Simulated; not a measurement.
# The cost of calculations on RbK3

The system is a crystal of composition RbK3. A run at the r²SCAN level (4 atoms, 6×6×6 k mesh) finished in 92 s, on 1 thread of an Arm Neoverse N1. Every run below took under five minutes.

Cell: 4 atoms, space group I4/mmm, edges of 6.909, 6.909 and 8.418 Å, angles of 114.2°, 114.2° and 90°, 81.81 Å³ per atom. Single points with forces, stress, Bader charges and fields on a grid, computed with an electronic-structure code. Settings: plane waves to 500 eV with PAW; a 6×6×6 k mesh; no spin polarisation. Hardware for each run: 1 thread of an Arm Neoverse N1.

| Method | Gap (eV) | Pressure (GPa) | Wall time |
| --- | --- | --- | --- |
| PBE | none | −0.1 | 58 s |
| r²SCAN | none | 0.0 | 92 s |

No ratio is drawn from the two times, since the runs differ in settings.

The r²SCAN run was launched with `dft run input.yaml --threads 1 --pin off --max-ram 2560MiB --backend cpu --events-out ev --progress --plain --runs-dir out`.

Times are wall-clock times, each measured once on a shared host, where other jobs can slow it. The times of the program are those of a development build of December 2026. Results belong to these settings; their convergence is not shown here.
